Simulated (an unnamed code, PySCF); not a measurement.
# Timings for C4H5ClOS: r²SCAN and more

C4H5ClOS (SMILES O=S1CCC=C1Cl) has 12 atoms, and is taken here as neutral and with spin multiplicity 1.

Neighbour distances include: S–O 1.46 Å, C–Cl 1.70 Å, C–S 1.85 to 1.86 Å, C–C 1.32 to 1.52 Å. Single points, computed with the unnamed code. Each run used 4 threads of an Arm Neoverse V1.

| Method | Basis | Energy (hartree) | Wall time | Notes |
| --- | --- | --- | --- | --- |
| r²SCAN-D4 | def2-SVP (131 functions) | −1088.34549 | 1.8 s | no search from other starts |
| HF | STO-3G (48 functions) | −1073.93266 | 0.18 s |  |

Another geometry was used too. Neighbour distances include: S–O 1.46 Å, C–Cl 1.71 Å, C–S 1.85 to 1.86 Å, C–C 1.32 to 1.52 Å. Single point, computed with PySCF 2.14.0 (with in-house routines). Settings: def2-SVP (131 functions); density fitting; continuum solvent, dimethylsulfoxide; PBE0 on 1 thread of an Arm Neoverse V2. Result: energy −1087.98677 hartree, HOMO–LUMO gap 6.31 eV, dipole 5.72 D.

The r²SCAN-D4/def2-SVP run was launched with `dft run input.yaml --threads 4 --pin off --max-ram 7830MiB --events-out events.jsonl --progress --plain --runs-dir runs`.

Each time is the wall time of a single run on a host shared with other jobs, which makes it rough. The times of the unnamed code are those of a development build of December 2026. Unless noted, its times include a search for a lower state from other starts. The results hold for the settings shown, and need not be converged.
